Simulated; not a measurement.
# Timings for SnH: PBE and r²SCAN

The system is a crystal of composition SnH. A run at the r²SCAN level (4 atoms, 12×12×6 k mesh) needed 26 s, on 1 thread of an Intel Xeon Platinum 8259CL (Cascade Lake). Every run below took under five minutes.

Cell: 4 atoms, space group P-3m1, edges of 4.727, 4.727 and 5.714 Å, angles of 90°, 90° and 120°, 27.65 Å³ per atom. Single points with forces and stress, computed with an electronic-structure code. Settings: a 12×12×6 k mesh; no spin polarisation. Hardware for each run: 1 thread of an Intel Xeon Platinum 8259CL (Cascade Lake).
- PBE (plane waves to 420 eV with PAW; also bands on a path, DOS, Bader charges and populations): 1.7 min; gap 0.14 eV, pressure 0.0 GPa, largest force 0.001 eV/Å
- r²SCAN (plane waves to 500 eV with PAW): 26 s; gap 0.38 eV, pressure −1.1 GPa, largest force 0.161 eV/Å

No ratio is drawn from the two times, since the runs differ in settings.

The r²SCAN run was launched with `dft run input.yaml --threads 1 --pin off --max-ram 2560MiB --backend cpu --events-out ev --progress --plain --runs-dir out`.

Each time is the wall time of a single run on a host shared with other jobs, which makes it rough. The times of the program are those of a development build of December 2026. Gaps are read on the k mesh, which can miss the band edges. Results belong to these settings; their convergence is not shown here.
